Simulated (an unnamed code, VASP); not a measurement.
The cost of calculations on IrGaAl3

The system is a crystal of composition IrGaAl3. A relaxation of cell and atoms at the r²SCAN level (5 atoms, 8×8×8 k mesh) took 9.9 min in VASP, with 1 MPI rank on an AMD EPYC (Zen 5).

Starting cell: 5 atoms, space group Pm-3m, edges of 4.603 Å, angles of 90°, 19.50 Å³ per atom. Relaxation of cell and atoms, computed with VASP 6.6.1. Settings: plane waves to 550 eV with PAW (Al, Ga_d, Ir); an 8×8×8 k mesh; no spin polarisation. r²SCAN took 9.9 min with 1 MPI rank on an AMD EPYC (Zen 5). Result: relaxed volume 18.52 Å³/atom, no gap.

The time of r²SCAN includes a first relaxation with PBE, which took 94 s.

The starting cell is the same as at the start above. Relaxation of cell and atoms, computed with the unnamed code. Settings: plane waves to 420 eV with PAW; an 8×8×8 k mesh; no spin polarisation; PBE. Result: relaxed volume 19.35 Å³/atom, no gap.

Each step of the r²SCAN run was launched with:
    mpirun -np 1 vasp_std > vasp.out

Times are wall-clock times, each measured once on a host shared with other jobs, which makes it rough. Results belong to these settings; their convergence is not shown here.
